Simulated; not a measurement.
# What PBE and MP2 cost for C12H8ClI

C12H8ClI has 22 atoms, and is taken here as neutral and with spin multiplicity 1. A run at the MP2/def2-SVP level (252 basis functions) needed 12 s, on 4 threads of an Arm Neoverse V1, building on an earlier run.

Neighbour distances: C–I 2.12 Å, C–Cl 1.74 Å, C–C 1.40 to 1.49 Å, C–H 1.09 Å. Single points, run with an electronic-structure code. Settings: no search from other starts; core potential. Each one ran with 4 threads of an Arm Neoverse V1.

| Method | Basis | Energy (hartree) | Correlation energy (hartree) | HOMO–LUMO gap (eV) | Dipole (D) | Wall time | Notes |
| --- | --- | --- | --- | --- | --- | --- | --- |
| PBE-D4 | def2-SVP (252 functions) | −1218.76804 | – | 4.08 | – | 5.5 s | started from an earlier run |
| r²SCAN-D4 | def2-TZVP (507 functions) | −1220.01176 | – | 4.40 | 1.98 | 30 s | started from an earlier run; also forces |
| PBE0-D4 | def2-SVP (252 functions) | −1218.87025 | – | 5.99 | – | 11 s | started from an earlier run |
| PBE-QIDH | def2-mTZVP (310 functions) | −1218.79360 | – | – | – | 51 s | 21 frozen orbitals |
| MP2 | def2-SVP (252 functions) | −1216.55304 | −1.81816 | – | – | 12 s | 21 frozen orbitals; started from an earlier run |

No ratio to PBE-D4/def2-SVP is drawn for the higher levels, because of different settings or a start from an earlier run.

The MP2/def2-SVP run was launched with `dft run in.yaml --threads 4 --pin off --events-out ev --progress --plain --max-ram 9574MiB`.

Each time is the wall time of a single run on a host shared with other jobs, which makes it rough. The program was a development build of December 2026, and later builds may differ in speed. The results hold for the settings shown, and need not be converged.
